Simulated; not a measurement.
# Al24CH4O37: results and run times by method

The system is a slab of composition Al24CH4O37. A run at the HSE06-D3(BJ) level (66 atoms, 1×1×1 k mesh) finished in 12 s, on one NVIDIA H100 GPU and 4 threads of an AMD EPYC 7R13 (Zen 3). Every run below took under a minute.

Cell: 66 atoms, edges of 9.518, 9.518 and 21.506 Å, angles of 90°, 90° and 120°. Single points, run with an electronic-structure code. Settings: a 1×1×1 k mesh; no spin polarisation. Each run used one NVIDIA H100 GPU and 4 threads of an AMD EPYC 7R13 (Zen 3).
- PBE-D3(BJ) (plane waves to 420 eV with PAW; also forces): 4.7 s; gap 0.47 eV, largest force 6.619 eV/Å
- revPBE-D3(BJ) (plane waves to 420 eV with PAW; also forces): 2.3 s; gap 0.47 eV, largest force 6.583 eV/Å
- r²SCAN+rVV10 (plane waves to 500 eV with PAW; also forces): 12 s; gap 0.76 eV, largest force 7.297 eV/Å
- HSE06-D3(BJ) (plane waves to 420 eV with PAW): 12 s; gap 1.60 eV

No ratio to PBE-D3(BJ) is drawn for r²SCAN+rVV10 or HSE06-D3(BJ), since the runs differ in settings. The gap is 1.13 eV wider with HSE06-D3(BJ) than with PBE-D3(BJ). The forces show that the atoms are well away from equilibrium.

Times are wall-clock times, each measured once on a shared host, where other jobs can slow it. Other jobs may have used the GPU too. The times of the program are those of a development build of December 2026. Gaps lie between the cell's highest filled and lowest empty level on the k mesh. The 1×1×1 mesh is coarse, and a denser one would cost more. The results hold for the settings shown, and need not be converged.
